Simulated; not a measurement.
# How long does PBE0 take for C2HFO?

C2HFO (SMILES O=C=CF) has 5 atoms, and is taken here as neutral and with spin multiplicity 3, which need not be its ground state. A run at the PBE0/def2-TZVPD level (163 basis functions) took 13 s, on 1 thread of an Intel Xeon at 2.5 GHz (Skylake/Cascade Lake). Every run below took under a minute.

Neighbour distances: C–F 1.35 Å, C–O 1.18 Å, C–C 1.34 Å, C–H 1.10 Å. Single point, run with an electronic-structure code. Settings: def2-TZVPD (163 functions); unrestricted. PBE0 took 13 s on 1 thread of an Intel Xeon at 2.5 GHz (Skylake/Cascade Lake). Result: energy −251.57483 hartree.

Another geometry was used too. Neighbour distances: C–F 1.35 Å, C–O 1.16 Å, C–C 1.32 Å, C–H 1.08 Å. Single point, run with an electronic-structure code. Settings: def2-TZVP (130 functions); unrestricted. LDA took 0.65 s on 2 threads of an Arm Neoverse V2. Result: energy −249.96833 hartree.

The PBE0/def2-TZVPD run was launched with `dft run input.yaml --threads 1 --pin off --max-ram 2610MiB --events-out events.jsonl --progress --plain --runs-dir runs`.

Each time is the wall time of a single run on a shared host, where other jobs can slow it. The program was a development build of December 2026, and later builds may differ in speed. Unless noted, its times include a search for a lower state from other starts. The results hold for the settings shown, and need not be converged.
